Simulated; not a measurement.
What HF and r²SCAN cost for GaNH2TeS

GaNH2TeS has 6 atoms, and is taken here as neutral and with spin multiplicity 1. A run at the r²SCAN-D4/def2-SVP level (100 basis functions) took 8.1 s, on 1 thread of an AMD EPYC (Zen 3).

Neighbour distances include: Ga–Te 2.73 Å, N–Te 2.17 Å, Ga–N 2.24 Å, N–S 1.73 Å. Single points, computed with an electronic-structure code. Each one ran with 1 thread of an AMD EPYC (Zen 3).

Method     Basis                     Energy (hartree)  Wall time  Notes
r²SCAN-D4  def2-SVP (100 functions)  −2646.65013       8.1 s      no search from other starts; core potential
HF         STO-3G (61 functions)     −8896.05477       22 s

No cost ratio is given, since the runs differ in settings.

The r²SCAN-D4/def2-SVP run was launched with:
    dft run input.yaml --threads 1 --pin off --max-ram 2610MiB --events-out events.jsonl --progress --plain --runs-dir runs

Each time is the wall time of a single run on a shared host, where other jobs can slow it. The program was a development build of December 2026, and later builds may differ in speed. Unless noted, its times include a search for a lower state from other starts. The results hold for the settings shown, and need not be converged.
